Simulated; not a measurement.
The cost of calculations on WH4OF4

WH4OF4 has 10 atoms, and is taken here as neutral and with spin multiplicity 1. A geometry optimisation at the B3LYP-D4/def2-SVP level (122 basis functions) needed 27 s, on 4 threads of an Arm Neoverse V1. Every run below took under a minute.

Neighbour distances at the start include: W–F 1.87 Å, W–O 1.91 Å, W–H 1.69 Å, O–H 0.97 Å. No bond of normal length joins WH2OF4 and H2, which come within 2.22 Å. Geometry optimisation, run with an electronic-structure code. Settings: def2-SVP (122 functions); core potential. B3LYP-D4 took 27 s on 4 threads of an Arm Neoverse V1. Result: energy −543.91586 hartree, dipole 3.14 D.

Neighbour distances at the start include: W–F 1.86 to 1.88 Å, W–O 1.91 Å, W–H 1.69 Å, O–H 0.97 Å. No bond of normal length joins WH2OF4 and H2, which come within 2.22 Å. Geometry optimisation, computed with an electronic-structure code. Settings: def2-SVP (122 functions); core potential. r²SCAN-D4 took 55 s on 4 threads of an Arm Neoverse V1. Result: energy −543.72964 hartree, dipole 2.70 D.

The B3LYP-D4 run was launched with:
    dft run input.yaml --threads 4 --pin off --max-ram 5120MiB --backend cpu --events-out ev --progress --plain --runs-dir out

Each time is the wall time of a single run on a host shared with other jobs, which makes it rough. The times of the program are those of a development build of December 2026. Unless noted, its times include a search for a lower state from other starts. The results hold for the settings shown, and need not be converged.
